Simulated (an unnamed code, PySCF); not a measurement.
# The cost of calculations on CH4B

CH4B has 6 atoms, and is taken here with a charge of +1 and with spin multiplicity 1. A run at the CCSD(T)/def2-TZVPP level (118 basis functions) finished in 2.5 s in the unnamed code, on 2 threads of an Arm Neoverse V1.

Neighbour distances: B–C 1.45 Å, C–H 1.10 Å, B–H 1.18 Å. Single points, computed with the unnamed code. Settings: def2-TZVPP (118 functions). Each one ran with 2 threads of an Arm Neoverse V1.

| Method | Energy (hartree) | Correlation energy (hartree) | HOMO–LUMO gap (eV) | Wall time | Notes |
| --- | --- | --- | --- | --- | --- |
| PBE-D4 | −64.92529 | – | – | 0.65 s |  |
| r²SCAN-D4 | −64.98489 | – | – | 1.2 s |  |
| B3LYP-D4 | −65.04457 | – | – | 0.80 s |  |
| PBE0-D4 | −64.94150 | – | 9.61 | 0.80 s |  |
| ωB97M-V | −64.98927 | – | – | 2.3 s |  |
| CCSD(T) | −64.86888 | −0.28100 | – | 2.5 s | 2 frozen orbitals |

On like hardware and at like settings, ωB97M-V took about 1.8 times as long as r²SCAN-D4, and CCSD(T) about 2.0 times. No ratio to r²SCAN-D4 is drawn for B3LYP-D4 or PBE0-D4, because of a very short run.

Another geometry was used too. Neighbour distances: B–C 1.46 Å, C–H 1.11 Å, B–H 1.19 Å. Single points, run with PySCF 2.14.0 (with in-house routines). Each run used 1 thread of an Arm Neoverse V1.

| Method | Basis | Energy (hartree) | Correlation energy (hartree) | HOMO–LUMO gap (eV) | Notes |
| --- | --- | --- | --- | --- | --- |
| HF | ma-def2-TZVP (94 functions) | −64.58601 | – | 17.14 | density fitting |
| M06-2X | def2-TZVP (86 functions) | −64.99554 | – | 12.04 | density fitting |
| MP2 | ma-def2-TZVP (94 functions) | −64.82240 | −0.23639 | – | 2 frozen orbitals |
| CCSD(T) | ma-def2-TZVP (94 functions) | −64.85970 | −0.27369 | – | 2 frozen orbitals |

No ratio to HF/ma-def2-TZVP is drawn for M06-2X/def2-TZVP, MP2/ma-def2-TZVP or CCSD(T)/ma-def2-TZVP, since the runs differ in settings. MP2/ma-def2-TZVP gives 86 % of the correlation energy of CCSD(T)/ma-def2-TZVP.

The CCSD(T)/def2-TZVPP run was launched with `dft run in.yaml --threads 2 --pin off --events-out ev --progress --plain --max-ram 4352MiB`.

Each time is the wall time of a single run on a host shared with other jobs, which makes it rough. The times of the unnamed code are those of a development build of December 2026. Unless noted, its times include a search for a lower state from other starts. Results belong to these settings; their convergence is not shown here.
